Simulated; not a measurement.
# How long does r²SCAN take for C3H2Li2?

C3H2Li2 has 7 atoms, and is taken here as neutral and with spin multiplicity 1. A run at the r²SCAN-D4/def2-SVP level (70 basis functions) took 1.2 s, on 1 thread of an Intel Xeon 6975P-C (Granite Rapids). Every run below took under ten seconds.

Neighbour distances: C–C 1.28 to 1.35 Å, Li–C 1.90 to 2.18 Å, C–H 1.08 Å. Single points, run with an electronic-structure code. Each run used 1 thread of an Intel Xeon 6975P-C (Granite Rapids).

| Method | Basis | Energy (hartree) | Wall time | Notes |
| --- | --- | --- | --- | --- |
| r²SCAN-D4 | def2-SVP (70 functions) | −130.30581 | 1.2 s | no search from other starts |
| HF | STO-3G (27 functions) | −127.91516 | 0.12 s |  |

No cost ratio is given, since the runs differ in settings.

The r²SCAN-D4/def2-SVP run was launched with `dft run input.yaml --threads 1 --pin off --max-ram 2610MiB --events-out events.jsonl --progress --plain --runs-dir runs`.

Each time is the wall time of a single run on a shared host, where other jobs can slow it. The program was a development build of December 2026, and later builds may differ in speed. Unless noted, its times include a search for a lower state from other starts. Results belong to these settings; their convergence is not shown here.
